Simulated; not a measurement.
Timings for CHAlFO: HF and r²SCAN

CHAlFO (SMILES [F][Al]1[CH-][O]1) has 5 atoms, and is taken here with a charge of −1 and with spin multiplicity 1. A run at the r²SCAN-D4/def2-SVPD level (98 basis functions) needed 6.3 s, on 1 thread of an Intel Xeon at 2.5 GHz (Skylake/Cascade Lake).

Neighbour distances include: Al–F 1.75 Å, Al–O 1.83 Å, Al–C 1.94 Å, C–O 1.40 Å. Single points, computed with an electronic-structure code. Hardware for each run: 1 thread of an Intel Xeon at 2.5 GHz (Skylake/Cascade Lake).

Method     Basis                     Energy (hartree)  Wall time  Notes
r²SCAN-D4  def2-SVPD (98 functions)  −455.86155        6.3 s      no search from other starts
HF         STO-3G (25 functions)     −448.55402        0.57 s

No cost ratio is given, since the runs differ in settings.

The r²SCAN-D4/def2-SVPD run was launched with:
    dft run input.yaml --threads 1 --pin off --max-ram 2610MiB --events-out events.jsonl --progress --plain --runs-dir runs

Each time is the wall time of a single run on a host shared with other jobs, which makes it rough. The times of the program are those of a development build of December 2026. Unless noted, its times include a search for a lower state from other starts. Results belong to these settings; their convergence is not shown here.
